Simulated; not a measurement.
# What PBE and CCSD(T) cost for CH5BS

CH5BS has 8 atoms, and is taken here with a charge of +1 and with spin multiplicity 2. A run at the CCSD(T)/def2-TZVP level (129 basis functions) needed 19 s, on 4 threads of an Arm Neoverse V1.

Neighbour distances: C–S 1.81 Å, B–S 1.75 Å, C–H 1.09 Å, B–H 1.19 Å. Single points, run with an electronic-structure code. Settings: def2-TZVP (129 functions); unrestricted. Each one ran with 4 threads of an Arm Neoverse V1.

| Method | Energy (hartree) | Correlation energy (hartree) | Wall time | Notes |
| --- | --- | --- | --- | --- |
| PBE-D4 | −463.55479 | – | 1.6 s | no search from other starts; started from an earlier run |
| r²SCAN-D4 | −463.75674 | – | 3.0 s | no search from other starts; started from an earlier run |
| PBE0-D4 | −463.60356 | – | 2.4 s |  |
| CCSD(T) | −463.17862 | −0.46645 | 19 s | 7 frozen orbitals |

No ratio to PBE-D4 is drawn for r²SCAN-D4, PBE0-D4 or CCSD(T), because of different settings or a start from an earlier run.

The CCSD(T) run was launched with `dft run in.yaml --threads 4 --pin off --events-out ev --progress --plain --max-ram 3916MiB`.

Times are wall-clock times, each measured once on a shared host, where other jobs can slow it. The times of the program are those of a development build of December 2026. Unless noted, its times include a search for a lower state from other starts. Results belong to these settings; their convergence is not shown here.
